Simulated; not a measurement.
Timings for Si51H52: PBE, PBE0 and more

Si51H52 has 103 atoms, and is taken here as neutral and with spin multiplicity 1. A run at the PBE0-D4/def2-SVP level (1178 basis functions) needed 19 s, on one NVIDIA H100 GPU and 11 threads of an AMD EPYC 7R13 (Zen 3), building on an earlier run.

Neighbour distances: Si–Si 2.35 to 2.36 Å, Si–H 1.50 Å. Single points, computed with an electronic-structure code. Settings: no search from other starts; density fitting. Each one ran with one NVIDIA H100 GPU and 11 threads of an AMD EPYC 7R13 (Zen 3).

Method     Basis                      Energy (hartree)  HOMO–LUMO gap (eV)  Dipole (D)  Wall time  Notes
PBE-D4     def2-SVP (1178 functions)  −14784.49717      3.18                0.06        15 s       started from an earlier run; also forces
r²SCAN-D4  def2-SVP (1178 functions)  −14790.65063      3.47                0.06        16 s       started from an earlier run; also forces
HF         6-31G (767 functions)      −14763.98696      9.52                –           12 s
B3LYP-D4   6-31G (767 functions)      −14795.70582      4.87                –           12 s
PBE0-D4    def2-SVP (1178 functions)  −14785.99078      4.67                –           19 s       started from an earlier run

No ratio to PBE-D4/def2-SVP is drawn for r²SCAN-D4/def2-SVP, B3LYP-D4/6-31G or PBE0-D4/def2-SVP, because of different settings or a start from an earlier run.

The PBE0-D4/def2-SVP run was launched with:
    dft run in.yaml --threads 11 --pin off --events-out ev --progress --plain --max-ram 174080MiB --backend cuda --devices 0, --max-vram 75GiB

Times are wall-clock times, each measured once on a host shared with other jobs, which makes it rough. The program was a development build of December 2026, and later builds may differ in speed. The results hold for the settings shown, and need not be converged.
